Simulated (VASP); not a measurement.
Timings for WF4: PBE and r²SCAN

The system is a periodic cell of composition WF4. A run at the r²SCAN level (5 atoms, 1×1×1 k mesh) finished in 48 min in VASP, with 1 MPI rank on an AMD EPYC (Zen 5).

Cell: 5 atoms, edges of 15.000, 15.500 and 16.000 Å, angles of 90°. Single point with forces, stress, populations and fields on a grid, run with VASP 6.6.1. Settings: plane waves to 520 eV with PAW (F, W_sv); a 1×1×1 k mesh; spin-polarised; symmetry off. PBE-D3(BJ) took 17 min with 1 MPI rank on an Intel Xeon Platinum 8259CL (Cascade Lake). Result: gap 1.41 eV, largest force 0.438 eV/Å.

Cell: 5 atoms, edges of 15.000, 15.500 and 16.000 Å, angles of 90°. Its atoms' positions may differ from those above. Single point with forces, stress and populations, computed with VASP 6.6.1. Settings: plane waves to 580 eV with PAW (F, W_sv); a 1×1×1 k mesh; spin-polarised; symmetry off. r²SCAN took 48 min with 1 MPI rank on an AMD EPYC (Zen 5). Result: gap 1.66 eV, largest force 0.856 eV/Å.

The forces show that the atoms are well away from equilibrium. The time of r²SCAN includes a first step with PBE, which took 12 min.

Each step of the r²SCAN run was launched with:
    mpirun -np 1 vasp_gam > vasp.out

Each time is the wall time of a single run on a shared host, where other jobs can slow it. Gaps lie between the cell's highest filled and lowest empty level on the k mesh. The results hold for the settings shown, and need not be converged.
